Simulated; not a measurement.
# Timings for C3H7LiO: HF and r²SCAN

C3H7LiO has 12 atoms, and is taken here as neutral and with spin multiplicity 1. A run at the r²SCAN-D4/def2-SVP level (100 basis functions) took 1.3 s, on 2 threads of an Intel Xeon Platinum 8488C (Sapphire Rapids).

Neighbour distances include: C–O 1.39 Å, C–C 1.49 to 1.50 Å, Li–O 1.90 Å, Li–C 2.32 to 2.38 Å. Single points, run with an electronic-structure code. Each one ran with 2 threads of an Intel Xeon Platinum 8488C (Sapphire Rapids).
- r²SCAN-D4 (def2-SVP, 100 functions; no search from other starts): 1.3 s; energy −200.92195 hartree
- HF (STO-3G, 32 functions): 0.14 s; energy −197.41981 hartree

No ratio is drawn from the two times, since the runs differ in settings.

The r²SCAN-D4/def2-SVP run was launched with `dft run input.yaml --threads 2 --pin off --max-ram 4350MiB --events-out events.jsonl --progress --plain --runs-dir runs`.

Each time is the wall time of a single run on a shared host, where other jobs can slow it. The times of the program are those of a development build of December 2026. Unless noted, its times include a search for a lower state from other starts. The results hold for the settings shown, and need not be converged.
